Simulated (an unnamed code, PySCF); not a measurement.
What r²SCAN and CCSD(T) cost for C4H9FO3

C4H9FO3 (SMILES COCOC(F)OC) has 17 atoms, and is taken here as neutral and with spin multiplicity 1. A run at the CCSD(T)/def2-SVP level (157 basis functions) needed 67 s in the unnamed code, on 4 threads of an Arm Neoverse V1. Every run below took under five minutes.

Neighbour distances: C–F 1.37 Å, C–O 1.37 to 1.41 Å, C–H 1.10 to 1.11 Å. Single points, run with the unnamed code. Hardware for each run: 4 threads of an Arm Neoverse V1.

Method   Basis                       Energy (hartree)  Correlation energy (hartree)  Wall time  Notes
MP2      def2-TZVPP (374 functions)  −482.55364        −1.63661                      11 s       8 frozen orbitals
CCSD(T)  def2-SVP (157 functions)    −481.73161        −1.38666                      67 s       8 frozen orbitals

No ratio is drawn from the two times, since the runs differ in settings.

Another geometry was used too. Neighbour distances: C–F 1.39 Å, C–O 1.36 to 1.42 Å, C–H 1.09 to 1.11 Å. NMR calculation, run with PySCF 2.14.0 (with in-house routines). Settings: pcSseg-1 (181 functions); density fitting; PBE0. Result: mean C shielding 101.9 ppm, mean H shielding 27.50 ppm, HOMO–LUMO gap 9.77 eV.

Another geometry was used too. Neighbour distances: C–F 1.37 Å, C–O 1.37 to 1.42 Å, C–H 1.09 to 1.11 Å. Single point, computed with the unnamed code. Settings: def2-SVP (157 functions); no search from other starts. r²SCAN-D4 took 2.1 s on 4 threads of an Arm Neoverse V1. Result: energy −482.71499 hartree.

The CCSD(T)/def2-SVP run was launched with:
    dft run input.yaml --threads 4 --pin off --max-ram 7830MiB --events-out events.jsonl --progress --plain --runs-dir runs

Times are wall-clock times, each measured once on a shared host, where other jobs can slow it. The times of the unnamed code are those of a development build of December 2026. Unless noted, its times include a search for a lower state from other starts. The results hold for the settings shown, and need not be converged.
